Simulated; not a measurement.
# What HF and r²SCAN cost for CH2FInO

CH2FInO has 6 atoms, and is taken here as neutral and with spin multiplicity 1. A run at the r²SCAN-D4/def2-SVP level (78 basis functions) took 1.1 s, on 1 thread of an Intel Xeon 6975P-C (Granite Rapids).

Neighbour distances: In–F 2.37 Å, In–O 2.32 Å, C–O 1.24 Å, C–H 1.09 Å. Single points, computed with an electronic-structure code. Hardware for each run: 1 thread of an Intel Xeon 6975P-C (Granite Rapids).
- r²SCAN-D4 (def2-SVP, 78 functions; no search from other starts; core potential): 1.1 s; energy −404.33911 hartree, HOMO–LUMO gap 4.23 eV
- HF (STO-3G, 44 functions): 0.42 s; energy −5893.22400 hartree

No cost ratio is given, since the runs differ in settings.

The r²SCAN-D4/def2-SVP run was launched with `dft run input.yaml --threads 1 --pin off --max-ram 2610MiB --events-out events.jsonl --progress --plain --runs-dir runs`.

Each time is the wall time of a single run on a shared host, where other jobs can slow it. The times of the program are those of a development build of December 2026. Unless noted, its times include a search for a lower state from other starts. The results hold for the settings shown, and need not be converged.
